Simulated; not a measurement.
# C6H4BrN: results and run times by method

C6H4BrN (SMILES C#Cc1c[nH]c(Br)c1) has 12 atoms, and is taken here as neutral and with spin multiplicity 1. A run at the CCSD(T)/def2-SVP level (150 basis functions) needed 92 s, on 2 threads of an Arm Neoverse V2. Every run below took under five minutes.

Neighbour distances include: C–Br 1.88 Å, C–N 1.37 Å, C–C 1.21 to 1.44 Å, N–H 1.01 Å. Single points, run with an electronic-structure code. Each run used 2 threads of an Arm Neoverse V2.
- MP2 (def2-TZVPP, 321 functions; 16 frozen orbitals): 25 s; energy −2857.82716 hartree, correlation energy −1.40799 hartree
- CCSD(T) (def2-SVP, 150 functions; 16 frozen orbitals): 92 s; energy −2857.03016 hartree, correlation energy −1.24100 hartree

No ratio is drawn from the two times, since the runs differ in settings.

Another geometry was used too. Neighbour distances include: C–Br 1.88 Å, C–N 1.36 Å, C–C 1.20 to 1.42 Å, N–H 1.01 Å. Single point, computed with an electronic-structure code. Settings: def2-SVP (150 functions); no search from other starts. r²SCAN-D4 took 4.2 s on 2 threads of an Arm Neoverse V2. Result: energy −2859.17962 hartree, HOMO–LUMO gap 4.70 eV.

The CCSD(T)/def2-SVP run was launched with `dft run input.yaml --threads 2 --pin off --max-ram 5220MiB --events-out events.jsonl --progress --plain --runs-dir runs`.

Each time is the wall time of a single run on a shared host, where other jobs can slow it. The program was a development build of December 2026, and later builds may differ in speed. Unless noted, its times include a search for a lower state from other starts. The results hold for the settings shown, and need not be converged.
